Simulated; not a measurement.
# How long does MP2 take for Mo3N3?

Mo3N3 has 6 atoms, and is taken here as neutral and with spin multiplicity 4, which need not be its ground state. A run at the MP2/def2-TZVP level (213 basis functions) finished in 21 s, on 4 threads of an Arm Neoverse V1, building on an earlier run. Every run below took under a minute.

Neighbour distances: Mo–Mo 2.52 to 3.08 Å, Mo–N 1.78 to 1.92 Å. Single points, run with an electronic-structure code. Settings: unrestricted; no search from other starts. Each one ran with 4 threads of an Arm Neoverse V1.

| Method | Basis | Energy (hartree) | Correlation energy (hartree) | Wall time | Notes |
| --- | --- | --- | --- | --- | --- |
| LDA | def2-TZVP (213 functions) | −367.33347 | – | 4.7 s | core potential; started from an earlier run |
| PBE-D4 | def2-TZVP (213 functions) | −368.89901 | – | 9.5 s | core potential; started from an earlier run |
| r²SCAN-D4 | def2-TZVP (213 functions) | −368.97911 | – | 51 s | core potential; started from an earlier run |
| HF | STO-3G (96 functions) | −11969.13207 | – | 16 s |  |
| PBE0-D4 | def2-TZVP (213 functions) | −368.70344 | – | 32 s | core potential; started from an earlier run |
| PBE-QIDH | def2-TZVP (213 functions) | −368.38297 | – | 30 s | 3 frozen orbitals; core potential; started from an earlier run |
| MP2 | def2-TZVP (213 functions) | −367.71043 | −1.80119 | 21 s | 3 frozen orbitals; core potential; started from an earlier run |

No ratio to PBE-D4/def2-TZVP is drawn for the higher levels, because of a start from an earlier run. ⟨S²⟩ of the unrestricted determinant reaches 7.70, against 3.75 for a pure spin state.

The MP2/def2-TZVP run was launched with `dft run in.yaml --threads 4 --pin off --events-out ev --progress --plain --max-ram 4787MiB`.

Each time is the wall time of a single run on a shared host, where other jobs can slow it. The program was a development build of December 2026, and later builds may differ in speed. Results belong to these settings; their convergence is not shown here.
